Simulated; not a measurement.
# What r²SCAN and CCSD(T) cost for InSiNH2

InSiNH2 (SMILES [NH]1[SiH-][In+]1) has 5 atoms, and is taken here as neutral and with spin multiplicity 1. A run at the CCSD(T)/def2-TZVPP level (151 basis functions) took 9.3 s, on 2 threads of an Intel Xeon 6975P-C (Granite Rapids).

Neighbour distances include: In–Si 3.07 Å, In–N 2.18 Å, Si–N 1.68 Å, Si–H 1.61 Å. Single points, computed with an electronic-structure code. Settings: core potential. Each run used 2 threads of an Intel Xeon 6975P-C (Granite Rapids).
- PBE0 (def2-TZVPD, 154 functions; also forces): 2.0 s; energy −535.44401 hartree, HOMO–LUMO gap 4.77 eV, dipole 1.71 D
- CCSD(T) (def2-TZVPP, 151 functions; 10 frozen orbitals): 9.3 s; energy −534.43121 hartree, correlation energy −0.62962 hartree

No ratio is drawn from the two times, since the runs differ in settings.

Another geometry was used too. Neighbour distances include: In–Si 2.78 Å, In–N 2.18 Å, Si–N 1.69 Å, Si–H 1.51 Å. Single point, computed with an electronic-structure code. Settings: def2-SVP (68 functions); no search from other starts; core potential. r²SCAN-D4 took 0.56 s on 2 threads of an Intel Xeon 6975P-C (Granite Rapids). Result: energy −535.45544 hartree, HOMO–LUMO gap 3.24 eV.

The CCSD(T)/def2-TZVPP run was launched with `dft run input.yaml --threads 2 --pin off --max-ram 4350MiB --events-out events.jsonl --progress --plain --runs-dir runs`.

Times are wall-clock times, each measured once on a host shared with other jobs, which makes it rough. The times of the program are those of a development build of December 2026. Unless noted, its times include a search for a lower state from other starts. The results hold for the settings shown, and need not be converged.
